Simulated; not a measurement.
# Timings for GeSiNH6: HF and r²SCAN

GeSiNH6 has 9 atoms, and is taken here with a charge of +1 and with spin multiplicity 1. A run at the r²SCAN-D4/def2-SVP level (94 basis functions) finished in 0.76 s, on 2 threads of an Intel Xeon 6975P-C (Granite Rapids). Every run below took under ten seconds.

Neighbour distances: Ge–N 1.77 Å, Si–H 1.46 to 1.57 Å, N–H 1.02 Å. No bond of normal length joins GeNH2 and SiH4, which come within 2.23 Å. Single points, computed with an electronic-structure code. Each one ran with 2 threads of an Intel Xeon 6975P-C (Granite Rapids).

| Method | Basis | Energy (hartree) | HOMO–LUMO gap (eV) | Wall time | Notes |
| --- | --- | --- | --- | --- | --- |
| r²SCAN-D4 | def2-SVP (94 functions) | −2424.10909 | 4.49 | 0.76 s | no search from other starts |
| HF | STO-3G (38 functions) | −2394.38753 | – | 0.12 s |  |

No cost ratio is given, since the runs differ in settings.

The r²SCAN-D4/def2-SVP run was launched with `dft run input.yaml --threads 2 --pin off --max-ram 4350MiB --events-out events.jsonl --progress --plain --runs-dir runs`.

Each time is the wall time of a single run on a host shared with other jobs, which makes it rough. The program was a development build of December 2026, and later builds may differ in speed. Unless noted, its times include a search for a lower state from other starts. The results hold for the settings shown, and need not be converged.
